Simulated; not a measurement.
# What PBE and CCSD(T) cost for CH5BO3

CH5BO3 has 10 atoms, and is taken here as neutral and with spin multiplicity 1. A run at the CCSD(T)/def2-TZVPP level (225 basis functions) finished in 3.1 min, on 4 threads of an AMD EPYC. Every run below took under five minutes.

Neighbour distances include: C–O 1.20 Å, B–O 1.36 Å, O–H 0.96 Å, C–H 1.10 Å. No bond of normal length joins BH3O2 and CH2O, which come within 2.11 Å. The geometry need not be a minimum. Single points, run with an electronic-structure code. Hardware for each run: 4 threads of an AMD EPYC.

| Method | Basis | Energy (hartree) | Correlation energy (hartree) | HOMO–LUMO gap (eV) | Wall time | Notes |
| --- | --- | --- | --- | --- | --- | --- |
| BLYP-D4 | def2-TZVPP (225 functions) | −291.79046 | – | – | 3.3 s |  |
| PBE-D4 | def2-TZVPP (225 functions) | −291.50933 | – | – | 3.3 s |  |
| B97M-V | def2-TZVPP (225 functions) | −291.77954 | – | – | 10 s |  |
| r²SCAN-D4 | def2-TZVPP (225 functions) | −291.68597 | – | – | 5.0 s |  |
| HF | STO-3G (30 functions) | −286.24774 | – | – | 0.56 s |  |
| B3LYP-D4 | def2-TZVPP (225 functions) | −291.86101 | – | – | 4.1 s |  |
| PBE0-D4 | def2-TZVPP (225 functions) | −291.51488 | – | 6.49 | 4.5 s |  |
| ωB97M-V | def2-TZVPP (225 functions) | −291.74138 | – | – | 11 s |  |
| B2PLYP | def2-TZVPP (225 functions) | −291.63905 | – | – | 9.0 s | 5 frozen orbitals |
| MP2 | def2-QZVPP (435 functions) | −291.33607 | −1.05462 | – | 35 s | 5 frozen orbitals |
| RPA@PBE | def2-TZVPP (225 functions) | −291.74935 | −1.53866 | – | 11 s | 5 frozen orbitals |
| CCSD(T) | def2-TZVPP (225 functions) | −291.30674 | −1.03932 | – | 3.1 min | 5 frozen orbitals |

At the same numerical settings on the same kind of machine, B2PLYP/def2-TZVPP took about 2.7 times as long as PBE-D4/def2-TZVPP, RPA@PBE/def2-TZVPP about 3.2 times and CCSD(T)/def2-TZVPP about 56 times. No ratio to PBE-D4/def2-TZVPP is drawn for MP2/def2-QZVPP, since the runs differ in settings.

The CCSD(T)/def2-TZVPP run was launched with `dft run in.yaml --threads 4 --pin off --events-out ev --progress --plain --max-ram 9574MiB`.

Each time is the wall time of a single run on a host shared with other jobs, which makes it rough. The times of the program are those of a development build of December 2026. Unless noted, its times include a search for a lower state from other starts. The results hold for the settings shown, and need not be converged.
